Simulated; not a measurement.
# C3H2ClF: results and run times by method

C3H2ClF (SMILES FC1=CC1Cl) has 7 atoms, and is taken here as neutral and with spin multiplicity 3, which need not be its ground state. A run at the CCSD(T)/def2-SVP level (84 basis functions) needed 39 s, on 1 thread of an Intel Xeon 6975P-C (Granite Rapids).

Neighbour distances: C–Cl 1.80 Å, C–F 1.30 Å, C–C 1.29 to 1.50 Å, C–H 1.08 to 1.09 Å. Single points, computed with an electronic-structure code. Settings: def2-SVP (84 functions); unrestricted. Each run used 1 thread of an Intel Xeon 6975P-C (Granite Rapids).

| Method | Energy (hartree) | Correlation energy (hartree) | Wall time | Notes |
| --- | --- | --- | --- | --- |
| PBE | −674.54526 | – | 6.0 s |  |
| SVWN5 | −671.79756 | – | 3.0 s |  |
| r²SCAN | −674.83587 | – | 9.3 s |  |
| HF | −673.12339 | – | 1.8 s |  |
| B3LYP | −674.97964 | – | 7.8 s |  |
| HSE06 | −674.57338 | – | 8.1 s |  |
| ωB97M-V | −674.86940 | – | 55 s |  |
| PBE-QIDH | −674.38938 | – | 8.7 s | 9 frozen orbitals |
| MP2 | −673.78078 | −0.65739 | 2.1 s | 9 frozen orbitals |
| RPA@PBE | −674.12797 | −1.05302 | 9.9 s | 9 frozen orbitals |
| CCSD(T) | −673.84396 | −0.72057 | 39 s | 9 frozen orbitals |

No ratio to PBE is drawn for the higher levels, because of different settings or searches for a lower state. MP2 gives 91 % of the correlation energy of CCSD(T).

The CCSD(T) run was launched with `dft run job.yaml --threads 1 --pin off --max-ram 2610MiB --events-out events.jsonl --progress --plain --runs-dir runs`.

Each time is the wall time of a single run on a shared host, where other jobs can slow it. The program was a development build of December 2026, and later builds may differ in speed. Unless noted, its times include a search for a lower state from other starts. Results belong to these settings; their convergence is not shown here.
